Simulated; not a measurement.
# Ga48SiN47: results and run times by method

The system is a supercell of composition Ga48SiN47 with a charge of +1 per cell. A run at the HSE06 level (96 atoms, 1×1×1 shifted k mesh) finished in 44 s, on one NVIDIA H100 GPU and 4 threads of an AMD EPYC 7R13 (Zen 3), building on an earlier run.

Cell: 96 atoms, edges of 11.150, 11.150 and 10.487 Å, angles of 90°, 90° and 120°, 11.76 Å³ per atom. Single points with forces, computed with an electronic-structure code. Settings: no spin polarisation. Hardware for each run: one NVIDIA H100 GPU and 4 threads of an AMD EPYC 7R13 (Zen 3).

| Method | Basis | k mesh | Gap (eV) | Largest force (eV/Å) | Wall time | Notes |
| --- | --- | --- | --- | --- | --- | --- |
| PBE | PAW (an earlier set), 420 eV | 2×2×2 shifted | 0.09 | 0.069 | 12 s | started from an earlier run; also populations and analysis of states |
| r²SCAN | PAW (an earlier set), 500 eV | 1×1×1 shifted | 0.27 | 0.107 | 3.9 s |  |
| HSE06 | PAW (an earlier set), 420 eV | 1×1×1 shifted | 0.85 | 0.483 | 44 s | started from an earlier run; also populations and analysis of states |

No ratio to PBE is drawn for r²SCAN or HSE06, since the runs differ in settings.

Each time is the wall time of a single run on a host shared with other jobs, which makes it rough. Other jobs may have used the GPU too. The program was a development build of December 2026, and later builds may differ in speed. Gaps lie between the cell's highest filled and lowest empty level on the k mesh. The results hold for the settings shown, and need not be converged.
